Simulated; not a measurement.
# How long does r²SCAN take for Ni16Si16H?

The system is a supercell of composition Ni16Si16H. A run at the r²SCAN level (33 atoms, 3×2×3 k mesh) finished in 22 s, on 8 threads of an Intel Xeon 6975P-C (Granite Rapids). Every run below took under a minute.

Cell: 33 atoms, edges of 8.324 Å, angles of 103.8°, 131.8° and 95.5°, 11.85 Å³ per atom. Single points with forces, computed with an electronic-structure code. Settings: a 3×2×3 k mesh; no spin polarisation. Hardware for each run: 8 threads of an Intel Xeon 6975P-C (Granite Rapids).

| Method | Basis | Gap (eV) | Largest force (eV/Å) | Wall time |
| --- | --- | --- | --- | --- |
| LDA | PAW (an earlier set), 420 eV | none | 0.200 | 10 s |
| PBEsol | PAW (an earlier set), 420 eV | none | 0.080 | 9.8 s |
| r²SCAN | PAW (an earlier set), 500 eV | none | 0.144 | 22 s |

No ratio to LDA is drawn for r²SCAN, since the runs differ in settings.

The r²SCAN run was launched with `dft run input.yaml --threads 8 --pin off --max-ram 18841MiB --backend cpu --events-out ev --progress --plain --runs-dir out`.

Each time is the wall time of a single run on a shared host, where other jobs can slow it. The program was a development build of December 2026, and later builds may differ in speed. Results belong to these settings; their convergence is not shown here.
